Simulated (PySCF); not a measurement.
The cost of calculations on C6H6BClO2

C6H6BClO2 (SMILES OB(O)c1ccc(Cl)cc1) has 16 atoms, and is taken here as neutral and with spin multiplicity 1. An NMR calculation at the PBE0/pcSseg-1 level (207 basis functions) needed 34 s in PySCF, on 1 thread of an AMD EPYC 7R43 (Zen 3). Every run below took under five minutes.

Neighbour distances include: C–Cl 1.73 Å, B–O 1.36 to 1.37 Å, C–C 1.39 to 1.40 Å, B–C 1.56 Å. NMR calculations, run with PySCF 2.14.0 (with in-house routines). Settings: pcSseg-1 (207 functions); density fitting.

Method  Mean C shielding (ppm)  Mean H shielding (ppm)  HOMO–LUMO gap (eV)  Wall time  Hardware                         Notes
B97-2   47.8                    25.28                   5.83                60 s       1 thread, Arm Neoverse N1
PBE0    45.1                    24.46                   6.18                34 s       1 thread, AMD EPYC 7R43 (Zen 3)  continuum solvent, water

No ratio is drawn from the two times, since the runs differ in hardware and settings.

Each time is the wall time of a single run on a host shared with other jobs, which makes it rough. The results hold for the settings shown, and need not be converged.
